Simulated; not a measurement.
# C2H5AlS: results and run times by method

C2H5AlS (SMILES [CH2]1C[S][AlH]1) has 9 atoms, and is taken here as neutral and with spin multiplicity 1. A run at the CCSD(T)/def2-TZVPP level (216 basis functions) needed 73 s, on 2 threads of an AMD EPYC 7R13 (Zen 3). Every run below took under five minutes.

Neighbour distances include: Al–S 2.16 Å, C–S 1.86 Å, Al–C 1.95 Å, C–C 1.54 Å. Single points, computed with an electronic-structure code. Each run used 2 threads of an AMD EPYC 7R13 (Zen 3).

| Method | Basis | Energy (hartree) | Correlation energy (hartree) | HOMO–LUMO gap (eV) | Dipole (D) | Wall time | Notes |
| --- | --- | --- | --- | --- | --- | --- | --- |
| LDA | def2-TZVPP (216 functions) | −716.73902 | – | 4.01 | – | 2.0 s |  |
| revPBE-D4 | def2-TZVPP (216 functions) | −719.78317 | – | 4.15 | – | 3.1 s |  |
| B97M-V | def2-TZVPP (216 functions) | −719.75688 | – | 4.57 | – | 14 s |  |
| r²SCAN-D4 | def2-TZVPP (216 functions) | −719.80807 | – | 4.64 | 1.94 | 8.0 s | also forces |
| CAM-B3LYP-D4 | def2-TZVPP (216 functions) | −719.88141 | – | 8.15 | – | 6.5 s |  |
| HSE06-D4 | def2-TZVPP (216 functions) | −719.54752 | – | 5.20 | – | 4.0 s |  |
| PBE0-D4 | def2-TZVPP (216 functions) | −719.56622 | – | 5.96 | – | 4.2 s |  |
| B2PLYP | def2-TZVPP (216 functions) | −719.58937 | – | – | – | 8.5 s | 12 frozen orbitals |
| MP2 | def2-QZVPP (404 functions) | −718.81658 | −0.63501 | – | – | 28 s | 12 frozen orbitals |
| RPA@PBE | def2-TZVPP (216 functions) | −719.12702 | −1.01303 | – | – | 7.0 s | 12 frozen orbitals |
| CCSD(T) | def2-TZVPP (216 functions) | −718.82291 | −0.66293 | – | – | 73 s | 12 frozen orbitals |

With matching settings and hardware, B2PLYP/def2-TZVPP took about 4.3 times as long as LDA/def2-TZVPP, RPA@PBE/def2-TZVPP about 3.6 times and CCSD(T)/def2-TZVPP about 37 times. No ratio to LDA/def2-TZVPP is drawn for r²SCAN-D4/def2-TZVPP or MP2/def2-QZVPP, since the runs differ in settings.

The CCSD(T)/def2-TZVPP run was launched with `dft run in.yaml --threads 2 --pin off --events-out ev --progress --plain --max-ram 4352MiB`.

Each time is the wall time of a single run on a host shared with other jobs, which makes it rough. The program was a development build of December 2026, and later builds may differ in speed. Unless noted, its times include a search for a lower state from other starts. The results hold for the settings shown, and need not be converged.
